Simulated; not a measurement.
# What r²SCAN and CCSD(T) cost for C3H12BNSi

C3H12BNSi (SMILES CCBN(C)[SiH3]) has 18 atoms, and is taken here as neutral and with spin multiplicity 1. A run at the CCSD(T)/def2-SVP level (148 basis functions) finished in 29 s, on 4 threads of an Arm Neoverse V1. Every run below took under a minute.

Neighbour distances include: Si–N 1.78 Å, C–N 1.47 Å, C–C 1.54 Å, B–N 1.42 Å. Single points, run with an electronic-structure code. Each run used 4 threads of an Arm Neoverse V1.

| Method | Basis | Energy (hartree) | Correlation energy (hartree) | Wall time | Notes |
| --- | --- | --- | --- | --- | --- |
| MP2 | def2-TZVPP (365 functions) | −489.76564 | −0.97196 | 9.6 s | 10 frozen orbitals |
| CCSD(T) | def2-SVP (148 functions) | −489.37339 | −0.90119 | 29 s | 10 frozen orbitals |

No cost ratio is given, since the runs differ in settings.

Another geometry was used too. Neighbour distances include: Si–N 1.75 Å, C–N 1.46 Å, C–C 1.53 Å, B–N 1.40 Å. Single point, computed with an electronic-structure code. Settings: def2-SVP (148 functions); no search from other starts. r²SCAN-D4 took 1.9 s on 4 threads of an Arm Neoverse V1. Result: energy −490.28304 hartree.

The CCSD(T)/def2-SVP run was launched with `dft run input.yaml --threads 4 --pin off --max-ram 7830MiB --events-out events.jsonl --progress --plain --runs-dir runs`.

Times are wall-clock times, each measured once on a host shared with other jobs, which makes it rough. The program was a development build of December 2026, and later builds may differ in speed. Unless noted, its times include a search for a lower state from other starts. Results belong to these settings; their convergence is not shown here.
